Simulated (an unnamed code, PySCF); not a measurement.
# What CCSD(T) cost for C4H8Se

C4H8Se (SMILES CC1C[Se]C1) has 13 atoms, and is taken here as neutral and with spin multiplicity 1. A run at the CCSD(T)/def2-SVP level (128 basis functions) needed 25 s in the unnamed code, on 2 threads of an Intel Xeon at 2.7 GHz.

Neighbour distances: C–Se 1.98 Å, C–C 1.52 to 1.53 Å, C–H 1.09 Å. TDDFT calculations with polarisability, computed with PySCF 2.14.0 (with in-house routines). Settings: density fitting. Hardware for each run: 1 thread of an Intel Xeon Platinum 8488C (Sapphire Rapids).

| Method | Basis | Lowest singlet excitation (eV) | HOMO–LUMO gap (eV) | Notes |
| --- | --- | --- | --- | --- |
| PW91 | aug-cc-pVDZ (200 functions) | 3.65 | 3.48 | 3 singlets |
| PBE0 | def2-SVPD (185 functions) | 3.88 | 5.52 | 6 singlets and 2 triplets; also fields on a grid |

Another geometry was used too. Neighbour distances: C–Se 2.00 Å, C–C 1.53 to 1.55 Å, C–H 1.10 Å. Single points, run with the unnamed code. Each one ran with 2 threads of an Intel Xeon at 2.7 GHz.

| Method | Basis | Energy (hartree) | Correlation energy (hartree) | Wall time | Notes |
| --- | --- | --- | --- | --- | --- |
| MP2 | def2-TZVPP (284 functions) | −2556.96924 | −0.96472 | 12 s | 13 frozen orbitals |
| CCSD(T) | def2-SVP (128 functions) | −2556.41535 | −0.88039 | 25 s | 13 frozen orbitals |

No ratio is drawn from the two times, since the runs differ in settings.

Neighbour distances: C–Se 1.98 Å, C–C 1.52 to 1.53 Å, C–H 1.09 Å. Single point, run with the unnamed code. Settings: def2-SVP (128 functions); no search from other starts. r²SCAN-D4 took 2.3 s on 2 threads of an Intel Xeon at 2.7 GHz. Result: energy −2558.25958 hartree.

The CCSD(T)/def2-SVP run was launched with `dft run input.yaml --threads 2 --pin off --max-ram 4350MiB --events-out events.jsonl --progress --plain --runs-dir runs`.

Each time is the wall time of a single run on a host shared with other jobs, which makes it rough. The times of the unnamed code are those of a development build of December 2026. Unless noted, its times include a search for a lower state from other starts. The results hold for the settings shown, and need not be converged.
